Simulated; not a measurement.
Ti2FeNiSb2: results and run times by method

The system is a crystal of composition Ti2FeNiSb2. A run at the HSE06 level (6 atoms, 4×4×4 k mesh) took 2.8 min, on 4 threads of an Arm Neoverse V1. Every run below took under five minutes.

Cell: 6 atoms, space group R3m, edges of 7.161 Å, angles of 33.9°, 16.97 Å³ per atom. Single points with forces, stress and bands on a path, run with an electronic-structure code. Settings: no spin polarisation. Hardware for each run: 4 threads of an Arm Neoverse V1.

Method  Basis        k mesh  Gap (eV)  Pressure (GPa)  Largest force (eV/Å)  Wall time  Notes
PBE     PAW, 420 eV  8×8×8   1.01      2.9             0.080                 18 s       also fields on a grid
r²SCAN  PAW, 500 eV  8×8×8   1.13      0.0             0.001                 41 s       also fields on a grid
HF      PAW, 420 eV  4×4×4   4.08      15.9            2.030                 3.8 min
HSE06   PAW, 420 eV  4×4×4   1.56      −2.7            0.242                 2.8 min
PBE0    PAW, 420 eV  4×4×4   2.22      −2.9            0.245                 2.7 min

At the same numerical settings on the same kind of machine, PBE0 took about 0.71 times as long as HF. A ratio under one can come from fewer iterations or a quieter host.

Starting cell: 6 atoms, space group R3m, edges of 7.209 Å, angles of 33.9°, 17.32 Å³ per atom. Relaxations of cell and atoms, computed with an electronic-structure code. Settings: a 6×6×6 k mesh; no spin polarisation. Each one ran with 4 threads of an Arm Neoverse V1.

Method  Basis        Relaxed volume (Å³/atom)  Gap (eV)  Wall time  Notes
LDA     PAW, 420 eV  16.21                     1.01      27 s
r²SCAN  PAW, 500 eV  16.97                     1.11      1.7 min    also fields on a grid

No cost ratio is given, since the runs differ in settings.

The HSE06 run was launched with:
    dft run input.yaml --threads 4 --pin off --max-ram 5529MiB --backend cpu --events-out ev --progress --plain --runs-dir out

Times are wall-clock times, each measured once on a host shared with other jobs, which makes it rough. The program was a development build of December 2026, and later builds may differ in speed. Gaps are read on the k mesh, which can miss the band edges. Results belong to these settings; their convergence is not shown here.
